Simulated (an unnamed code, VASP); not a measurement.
# How long does HSE06 take for NaGeBr3?

The system is a crystal of composition NaGeBr3. A run at the HSE06 level (5 atoms, 4×4×4 k mesh) finished in 36 s in the unnamed code, on 4 threads of an Arm Neoverse V2.

Cell: 5 atoms, space group Pm-3m, edges of 5.473 Å, angles of 90°, 32.79 Å³ per atom. Single points with forces and stress, run with the unnamed code. Settings: no spin polarisation.

| Method | Basis | k mesh | Gap (eV) | Pressure (GPa) | Wall time | Hardware | Notes |
| --- | --- | --- | --- | --- | --- | --- | --- |
| PBE | PAW, 420 eV | 6×6×6 | 0.43 | 0.4 | 1.7 s | 4 threads, Arm Neoverse V2 | also bands on a path and fields on a grid |
| r²SCAN | PAW, 500 eV | 4×4×4 | 0.53 | 0.0 | 2.8 s | 4 threads, Arm Neoverse V1 |  |
| HSE06 | PAW, 420 eV | 4×4×4 | 0.86 | 0.2 | 36 s | 4 threads, Arm Neoverse V2 | also bands on a path |

No ratio to PBE is drawn for r²SCAN or HSE06, since the runs differ in hardware or settings.

Starting cell: 5 atoms, space group Pm-3m, edges of 5.418 Å, angles of 90°, 31.80 Å³ per atom. Relaxation of cell and atoms, computed with VASP 6.6.1. Settings: plane waves to 550 eV with PAW (Br, Ge_d, Na_pv); a 4×4×4 k mesh; no spin polarisation; r²SCAN+rVV10. Result: relaxed volume 32.13 Å³/atom, gap 0.41 eV.

r²SCAN+rVV10 includes a first relaxation with PBE.

The HSE06 run was launched with `dft run input.yaml --threads 4 --pin off --max-ram 4608MiB --backend cpu --events-out ev --progress --plain --runs-dir out`.

Each time is the wall time of a single run on a host shared with other jobs, which makes it rough. The unnamed code was a development build of December 2026, and later builds may differ in speed. Gaps are read on the k mesh, which can miss the band edges. The results hold for the settings shown, and need not be converged.
